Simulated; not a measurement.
# How long does r²SCAN take for C3H3Zn?

C3H3Zn (SMILES [CH]1[CH]2[CH+][Zn-]12) has 7 atoms, and is taken here as neutral and with spin multiplicity 2. A run at the r²SCAN-D4/def2-SVP level (88 basis functions) needed 6.6 s, on 2 threads of an Intel Xeon at 2.5 GHz (Skylake/Cascade Lake).

Neighbour distances: Zn–C 2.02 to 2.31 Å, C–C 1.38 Å, C–H 1.08 Å. Single points, run with an electronic-structure code. Settings: unrestricted. Each one ran with 2 threads of an Intel Xeon at 2.5 GHz (Skylake/Cascade Lake).

| Method | Basis | Energy (hartree) | Wall time | Notes |
| --- | --- | --- | --- | --- |
| r²SCAN-D4 | def2-SVP (88 functions) | −1894.93874 | 6.6 s | no search from other starts |
| HF | STO-3G (36 functions) | −1871.32863 | 29 s |  |

No ratio is drawn from the two times, since the runs differ in settings. ⟨S²⟩ of the unrestricted determinant reaches 2.17, against 0.75 for a pure spin state.

The r²SCAN-D4/def2-SVP run was launched with `dft run input.yaml --threads 2 --pin off --max-ram 4350MiB --events-out events.jsonl --progress --plain --runs-dir runs`.

Times are wall-clock times, each measured once on a host shared with other jobs, which makes it rough. The program was a development build of December 2026, and later builds may differ in speed. Unless noted, its times include a search for a lower state from other starts. The results hold for the settings shown, and need not be converged.
